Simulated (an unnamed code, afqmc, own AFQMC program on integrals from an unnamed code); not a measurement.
# AlGeH at 12 levels of theory: results, times and hardware

AlGeH has 3 atoms, and is taken here with a charge of +1 and with spin multiplicity 2. A run at the CCSDT(Q)/cc-pVTZ level (91 basis functions) took 95 s in the unnamed code, on 1 thread of an Arm Neoverse V2.

Neighbour distances: Al–Ge 2.41 Å, Al–H 1.60 Å. Single points, run with the unnamed code.

| Method | Basis | Energy (hartree) | Correlation energy (hartree) | Wall time | Hardware | Notes |
| --- | --- | --- | --- | --- | --- | --- |
| PBE | cc-pVTZ (91 functions) | −2319.28445 | – | 12 s | 1 thread, Arm Neoverse V2 | unrestricted |
| B97M-V | cc-pVTZ (91 functions) | −2319.28703 | – | 16 s | 1 thread, Arm Neoverse V2 | unrestricted |
| r²SCAN | cc-pVTZ (91 functions) | −2319.69101 | – | 36 s | 1 thread, Arm Neoverse V2 | unrestricted |
| HF | cc-pVTZ (91 functions) | −2317.61825 | – | 6.5 s | 1 thread, Arm Neoverse V2 | unrestricted |
| B3LYP | cc-pVTZ (91 functions) | −2319.80776 | – | 5.5 s | 1 thread, Arm Neoverse V2 | unrestricted |
| PBE0 | cc-pVTZ (91 functions) | −2319.35848 | – | 7.0 s | 1 thread, Arm Neoverse V2 | unrestricted |
| ωB97M-V | cc-pVTZ (91 functions) | −2319.60755 | – | 17 s | 1 thread, Arm Neoverse V2 | unrestricted |
| B2PLYP | cc-pVTZ (91 functions) | −2319.20980 | – | 12 s | 1 thread, Arm Neoverse V2 | 19 frozen orbitals; unrestricted |
| RPA@PBE | cc-pVTZ (91 functions) | −2317.85349 | −0.26715 | 20 s | 1 thread, Arm Neoverse V2 | 19 frozen orbitals; unrestricted |
| CCSD(T) | cc-pVTZ (91 functions) | −2317.76531 | −0.14707 | 23 s | 1 thread, Arm Neoverse V2 | 19 frozen orbitals; unrestricted |
| CCSD(T) | def2-TZVPP (104 functions) | −2317.72174 | −0.14690 | 32 s | 1 × NVIDIA H100 + 1 thread, AMD EPYC 7R13 (Zen 3) | 19 frozen orbitals; unrestricted |
| CCSDT(Q) | cc-pVTZ (91 functions) | −2317.76696 | −0.15342 | 95 s | 1 thread, Arm Neoverse V2 | 19 frozen orbitals; restricted open-shell |

No ratio to PBE/cc-pVTZ is drawn for the higher levels, because of different hardware or settings or searches for a lower state. ⟨S²⟩ of the unrestricted determinant reaches 1.09, against 0.75 for a pure spin state. The T1 diagnostic reaches 0.090, so coupled cluster is less dependable here than usual.

The geometry is the same as above. Single point, computed with afqmc (an in-house AFQMC program). Settings: cc-pVDZ (50 functions); unrestricted; 7 correlated electrons; integrals made beforehand. AFQMC/HF (phaseless, with the HF trial state; statistical error 1.37 millihartree) result: energy −2317.66353 hartree.

The CCSDT(Q)/cc-pVTZ run was launched with `dft run in.yaml --threads 1 --pin off --events-out ev --progress --plain --max-ram 2393MiB`.

Times are wall-clock times, each measured once on a shared host, where other jobs can slow it. Other jobs may have used the GPU too. The unnamed code was a development build of December 2026, and later builds may differ in speed. Unless noted, its times include a search for a lower state from other starts. Results belong to these settings; their convergence is not shown here.
